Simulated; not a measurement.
# What LDA and RPA@PBE cost for Cs8

Cs8 has 8 atoms, and is taken here with a charge of −1 and with spin multiplicity 2. A run at the RPA@PBE/def2-TZVPD level (256 basis functions) needed 78 s, on 4 threads of an Intel Xeon at 2.5 GHz, building on an earlier run. Every run below took under ten minutes.

Neighbour distances: Cs–Cs 5.06 to 5.93 Å. Single points, run with an electronic-structure code. Settings: def2-TZVPD (256 functions); unrestricted; no search from other starts; core potential; started from an earlier run. Each run used 4 threads of an Intel Xeon at 2.5 GHz.
- LDA: 24 s; energy −160.74936 hartree
- revPBE: 1.9 min; energy −161.52120 hartree
- PBE0: 5.6 min; energy −161.26383 hartree
- B2PLYP (no frozen orbitals): 3.6 min; energy −160.60738 hartree
- MP2 (no frozen orbitals): 3.7 min; energy −159.77081 hartree, correlation energy −0.89824 hartree
- RPA@PBE (no frozen orbitals): 78 s; energy −160.31595 hartree, correlation energy −1.50066 hartree

No ratio to LDA is drawn for the higher levels, because of a start from an earlier run. ⟨S²⟩ of the unrestricted determinant reaches 3.39, against 0.75 for a pure spin state.

The RPA@PBE run was launched with `dft run in.yaml --threads 4 --pin off --events-out ev --progress --plain --max-ram 4787MiB`.

Times are wall-clock times, each measured once on a shared host, where other jobs can slow it. The times of the program are those of a development build of December 2026. The results hold for the settings shown, and need not be converged.
